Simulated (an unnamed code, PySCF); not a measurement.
# How long does r²SCAN take for C3H12B2NP?

C3H12B2NP (SMILES CNBCCBP) has 19 atoms, and is taken here as neutral and with spin multiplicity 1. A run at the r²SCAN-D4/def2-SVP level (162 basis functions) needed 2.5 s in the unnamed code, on 4 threads of an Arm Neoverse V1.

Neighbour distances include: B–P 1.87 Å, C–N 1.45 Å, C–C 1.56 Å, B–N 1.38 Å. Single points, run with the unnamed code. Each one ran with 4 threads of an Arm Neoverse V1.
- r²SCAN-D4 (def2-SVP, 162 functions; no search from other starts): 2.5 s; energy −566.92550 hartree
- HF (STO-3G, 51 functions): 0.24 s; energy −558.66519 hartree

No cost ratio is given, since the runs differ in settings.

Another geometry was used too. Neighbour distances include: B–P 1.87 Å, C–N 1.44 Å, B–N 1.38 Å, C–C 1.55 Å. NMR calculation, run with PySCF 2.14.0 (with in-house routines). Settings: pcSseg-1 (186 functions); density fitting; BP86. Result: mean C shielding 155.4 ppm, mean H shielding 28.57 ppm, HOMO–LUMO gap 4.17 eV.

The r²SCAN-D4/def2-SVP run was launched with `dft run input.yaml --threads 4 --pin off --max-ram 7830MiB --events-out events.jsonl --progress --plain --runs-dir runs`.

Each time is the wall time of a single run on a host shared with other jobs, which makes it rough. The unnamed code was a development build of December 2026, and later builds may differ in speed. Unless noted, its times include a search for a lower state from other starts. The results hold for the settings shown, and need not be converged.
